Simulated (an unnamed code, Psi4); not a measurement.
# InSi2H6 at 2 levels of theory: results, times and hardware

InSi2H6 has 9 atoms, and is taken here as neutral and with spin multiplicity 2. A run at the PBE0-D4/def2-SVP level (92 basis functions) needed 14 s in Psi4, on 1 thread of an AMD EPYC 7R43 (Zen 3).

Neighbour distances: In–Si 2.57 Å, Si–Si 2.34 Å, In–H 1.73 Å, Si–H 1.49 Å. Single point, run with Psi4 1.11. Settings: def2-SVP (92 functions); unrestricted; density fitting; core potential. PBE0-D4 took 14 s on 1 thread of an AMD EPYC 7R43 (Zen 3). Result: energy −772.24800 hartree, dipole 0.50 D.

Another geometry was used too. Neighbour distances: In–Si 2.64 Å, Si–Si 2.35 Å, In–H 1.77 Å, Si–H 1.50 Å. Single point, run with the unnamed code. Settings: def2-SVP (92 functions); unrestricted; core potential; PBE. Result: energy −772.17732 hartree.

The PBE0-D4 run was launched with `psi4 input.dat output.dat -n 1`.

Times are wall-clock times, each measured once on a shared host, where other jobs can slow it. The unnamed code was a development build of December 2026. Results belong to these settings; their convergence is not shown here.
